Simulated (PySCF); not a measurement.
# How long does CCSD(T) take for C2H2O?

C2H2O has 5 atoms, and is taken here with a charge of −1 and with spin multiplicity 2. A run at the CCSD(T)/ma-def2-TZVP level (117 basis functions) finished in 5.3 min in PySCF, on 1 thread of an Arm Neoverse V2.

Neighbour distances: C–O 1.30 Å, C–C 1.21 Å, O–H 0.97 Å, C–H 1.07 Å. Single points, computed with PySCF 2.14.0 (with in-house routines). Settings: ma-def2-TZVP (117 functions); unrestricted.

| Method | Energy (hartree) | Correlation energy (hartree) | Wall time | Hardware | Notes |
| --- | --- | --- | --- | --- | --- |
| OPBE | −152.51387 | – | 5.4 s | 1 thread, AMD EPYC 7B13 (Zen 3) | density fitting |
| PBE-D3(BJ) | −152.41546 | – | 4.1 s | 1 thread, AMD EPYC 7B13 (Zen 3) | density fitting |
| r²SCAN-D3(BJ) | −152.50029 | – | 9.7 s | 1 thread, AMD EPYC 7B13 (Zen 3) | density fitting |
| HF | −151.69696 | – | 0.68 s | 1 thread, AMD EPYC 7B13 (Zen 3) | density fitting |
| BHandHLYP | −152.49360 | – | 2.2 s | 1 thread, AMD EPYC 7B13 (Zen 3) | density fitting |
| CAM-B3LYP-D3(BJ) | −152.51921 | – | 3.2 s | 1 thread, AMD EPYC 7B13 (Zen 3) | density fitting |
| PBE0-D3(BJ) | −152.41143 | – | 2.6 s | 1 thread, AMD EPYC 7B13 (Zen 3) | density fitting |
| MP2 | −152.24163 | −0.54459 | 4.2 s | 1 thread, Arm Neoverse V2 | 3 frozen orbitals |
| CCSD(T) | −152.27699 | −0.57995 | 5.3 min | 1 thread, Arm Neoverse V2 | 3 frozen orbitals |

At the same numerical settings on the same kind of machine, CAM-B3LYP-D3(BJ) took about 0.78 times as long as PBE-D3(BJ). A ratio under one can come from fewer iterations or a quieter host. No ratio to PBE-D3(BJ) is drawn for the other higher levels, because of different hardware or settings or a very short run. The highest filled level lies above zero in at least one run, where the extra charge is then held only by the finite basis. MP2 gives 94 % of the correlation energy of CCSD(T).

Each time is the wall time of a single run on a shared host, where other jobs can slow it. The results hold for the settings shown, and need not be converged.
